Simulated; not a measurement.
CH8NSi2 at 2 levels of theory: results, times and hardware

CH8NSi2 (SMILES C[SiH2][SiH]=[NH2+]) has 12 atoms, and is taken here with a charge of +1 and with spin multiplicity 1. A run at the r²SCAN-D4/def2-SVP level (104 basis functions) needed 1.7 s, on 2 threads of an Arm Neoverse V1. Every run below took under ten seconds.

Neighbour distances include: Si–Si 2.37 Å, Si–N 1.68 Å, Si–C 1.89 Å, Si–H 1.46 to 1.47 Å. Single points, run with an electronic-structure code. Each one ran with 2 threads of an Arm Neoverse V1.

Method     Basis                     Energy (hartree)  Wall time  Notes
r²SCAN-D4  def2-SVP (104 functions)  −676.04652        1.7 s      no search from other starts
HF         STO-3G (36 functions)     −666.89016        0.14 s

No ratio is drawn from the two times, since the runs differ in settings.

The r²SCAN-D4/def2-SVP run was launched with:
    dft run input.yaml --threads 2 --pin off --max-ram 4350MiB --events-out events.jsonl --progress --plain --runs-dir runs

Each time is the wall time of a single run on a shared host, where other jobs can slow it. The times of the program are those of a development build of December 2026. Unless noted, its times include a search for a lower state from other starts. The results hold for the settings shown, and need not be converged.
